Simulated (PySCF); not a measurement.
# CH4BF2NP2: results and run times by method

CH4BF2NP2 (SMILES N#C[BH2-][P+](F)(F)P) has 11 atoms, and is taken here as neutral and with spin multiplicity 1. An NMR calculation at the PBE0/pcSseg-1 level (153 basis functions) finished in 16 s in PySCF, on 1 thread of an Arm Neoverse V1. Every run below took under a minute.

Neighbour distances include: P–P 2.23 Å, P–F 1.62 to 1.63 Å, B–P 1.90 Å, C–N 1.13 Å. TDDFT calculation with polarisability, computed with PySCF 2.14.0 (with in-house routines). Settings: def2-SVPD (186 functions); density fitting. ωB97X-D (5 singlets and 2 triplets) took 27 s on 1 thread of an Arm Neoverse V1. Result: lowest singlet excitation 5.82 eV, HOMO–LUMO gap 10.36 eV.

The geometry is the same as above. NMR calculation with field gradients, computed with PySCF 2.14.0 (with in-house routines). Settings: pcSseg-1 (153 functions); density fitting. PBE0 took 16 s on 1 thread of an Arm Neoverse V1. Result: mean C shielding 63.3 ppm, mean H shielding 28.62 ppm, HOMO–LUMO gap 6.79 eV.

Times are wall-clock times, each measured once on a shared host, where other jobs can slow it. The results hold for the settings shown, and need not be converged.
